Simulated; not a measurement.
# Timings for C8H10F6O: PBE and PBE0

C8H10F6O has 25 atoms, and is taken here with a charge of +1 and with spin multiplicity 2. A run at the PBE0-D4/def2-SVP level (260 basis functions) finished in 7.5 s, on 6 threads of an Intel Xeon 6975P-C (Granite Rapids). Every run below took under ten seconds.

Neighbour distances: C–F 1.35 to 1.39 Å, C–O 1.38 to 1.41 Å, C–C 1.51 to 1.53 Å, C–H 1.10 Å. Single points, run with an electronic-structure code. Settings: def2-SVP (260 functions); unrestricted; no search from other starts. Each one ran with 6 threads of an Intel Xeon 6975P-C (Granite Rapids).
- PBE-D4 (started from an earlier run): 3.7 s; energy −983.04888 hartree
- PBE0-D4: 7.5 s; energy −983.05179 hartree

No cost ratio is given, since the runs differ in settings.

The PBE0-D4 run was launched with `dft run in.yaml --threads 6 --pin off --events-out ev --progress --plain --max-ram 7833MiB`.

Times are wall-clock times, each measured once on a shared host, where other jobs can slow it. The times of the program are those of a development build of December 2026. The results hold for the settings shown, and need not be converged.
